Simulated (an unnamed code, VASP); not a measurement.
# Timings for NbGeAs: PBE and more

The system is a crystal of composition NbGeAs.

Starting cell: 6 atoms, space group P4/nmm, edges of 3.592, 3.592 and 7.971 Å, angles of 90°, 17.14 Å³ per atom. Relaxations of cell and atoms, run with the unnamed code. Settings: a 10×10×6 k mesh; no spin polarisation.

| Method | Basis | Relaxed volume (Å³/atom) | Gap (eV) | Wall time | Hardware | Notes |
| --- | --- | --- | --- | --- | --- | --- |
| PBE | PAW, 420 eV | 17.25 | none | 3.0 min | 1 thread, Arm Neoverse V1 | also fields on a grid |
| r²SCAN | PAW, 500 eV | 17.02 | none | 4.3 min | 1 thread, Intel Xeon 6975P-C (Granite Rapids) |  |

No cost ratio is given, since the runs differ in hardware and settings.

Another cell: 6 atoms, space group P4/nmm, edges of 3.542, 3.542 and 8.014 Å, angles of 90°, 16.75 Å³ per atom. Single point with forces, stress and fields on a grid, run with VASP 6.6.1. Settings: plane waves to 410 eV with PAW (As, Ge_d, Nb_sv); a 3×3×1 k mesh; no spin polarisation. HSE06 result: gap 1.02 eV, pressure −1.9 GPa, largest force 0.520 eV/Å.

The forces show that the atoms are well away from equilibrium.

Each step of the HSE06 run was launched with `mpirun -np 1 vasp_std > vasp.out`.

Each time is the wall time of a single run on a shared host, where other jobs can slow it. The times of the unnamed code are those of a development build of December 2026. Gaps are read on the k mesh, which can miss the band edges. The 3×3×1 mesh is coarse, and a denser one would cost more. The results hold for the settings shown, and need not be converged.
